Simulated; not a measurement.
# Timings for C4H9BrGe: r²SCAN, CCSD(T) and more

C4H9BrGe (SMILES [Br][GeH2][CH2]C1CC1) has 15 atoms, and is taken here as neutral and with spin multiplicity 1. A run at the CCSD(T)/def2-SVP level (165 basis functions) needed 68 s, on 4 threads of an Arm Neoverse V2. Every run below took under five minutes.

Neighbour distances include: Ge–Br 2.35 Å, Ge–C 1.97 Å, C–C 1.51 Å, Ge–H 1.54 Å. Single points, run with an electronic-structure code. Hardware for each run: 4 threads of an Arm Neoverse V2.
- MP2 (def2-TZVPP, 346 functions; 22 frozen orbitals): 11 s; energy −4805.78129 hartree, correlation energy −1.21360 hartree
- CCSD(T) (def2-SVP, 165 functions; 22 frozen orbitals): 68 s; energy −4804.92253 hartree, correlation energy −1.10289 hartree

No ratio is drawn from the two times, since the runs differ in settings.

Another geometry was used too. Neighbour distances include: Ge–Br 2.28 Å, Ge–C 1.99 Å, C–C 1.50 to 1.51 Å, Ge–H 1.51 to 1.52 Å. Single point, computed with an electronic-structure code. Settings: def2-SVP (165 functions); no search from other starts. r²SCAN-D4 took 2.7 s on 4 threads of an Arm Neoverse V2. Result: energy −4808.21638 hartree.

The CCSD(T)/def2-SVP run was launched with `dft run input.yaml --threads 4 --pin off --max-ram 7830MiB --events-out events.jsonl --progress --plain --runs-dir runs`.

Times are wall-clock times, each measured once on a shared host, where other jobs can slow it. The program was a development build of December 2026, and later builds may differ in speed. Unless noted, its times include a search for a lower state from other starts. Results belong to these settings; their convergence is not shown here.
